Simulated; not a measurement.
# Timings for C3H8Ge: PBE, CCSD(T) and more

C3H8Ge has 12 atoms, and is taken here as neutral and with spin multiplicity 1. A run at the CCSD(T)/def2-TZVP level (189 basis functions) finished in 85 s, on 4 threads of an Intel Xeon at 2.5 GHz, building on an earlier run. Every run below took under five minutes.

Neighbour distances: Ge–C 1.94 to 1.96 Å, C–C 1.34 Å, Ge–H 1.54 Å, C–H 1.10 Å. Single points, run with an electronic-structure code. Settings: def2-TZVP (189 functions); no search from other starts; started from an earlier run.

| Method | Energy (hartree) | Correlation energy (hartree) | HOMO–LUMO gap (eV) | Wall time | Hardware | Notes |
| --- | --- | --- | --- | --- | --- | --- |
| PBE-D4 | −2195.66732 | – | 5.33 | 7.0 s | 4 threads, Intel Xeon at 2.5 GHz |  |
| revPBE-D4 | −2195.97804 | – | 5.36 | 7.0 s | 4 threads, Intel Xeon at 2.5 GHz |  |
| r²SCAN-D4 | −2196.06525 | – | 5.76 | 10 s | 4 threads, Intel Xeon at 2.5 GHz |  |
| HF | −2193.64598 | – | 13.39 | 6.5 s | 4 threads, Intel Xeon at 2.5 GHz |  |
| B3LYP-D4 | −2196.22061 | – | 6.99 | 8.6 s | 4 threads, Intel Xeon at 2.5 GHz |  |
| LC-ωPBE | −2195.80051 | – | 12.49 | 11 s | 4 threads, Intel Xeon at 2.5 GHz |  |
| PBE0-D4 | −2195.74286 | – | 7.45 | 9.6 s | 4 threads, Intel Xeon at 2.5 GHz |  |
| PBE-QIDH | −2195.38525 | – | – | 19 s | 4 threads, Intel Xeon at 2.5 GHz | 12 frozen orbitals |
| MP2 | −2194.39401 | −0.74800 | – | 3.4 s | 2 threads, Arm Neoverse V1 | 12 frozen orbitals |
| RPA@PBE | −2194.83149 | −1.24066 | – | 8.0 s | 4 threads, Intel Xeon at 2.5 GHz | 12 frozen orbitals |
| CCSD(T) | −2194.47054 | −0.82453 | – | 85 s | 4 threads, Intel Xeon at 2.5 GHz | 12 frozen orbitals |

No ratio to PBE-D4 is drawn for the higher levels, because of different hardware or a start from an earlier run. MP2 gives 91 % of the correlation energy of CCSD(T).

The CCSD(T) run was launched with `dft run in.yaml --threads 4 --pin off --events-out ev --progress --plain --max-ram 3916MiB`.

Times are wall-clock times, each measured once on a shared host, where other jobs can slow it. The times of the program are those of a development build of December 2026. The results hold for the settings shown, and need not be converged.
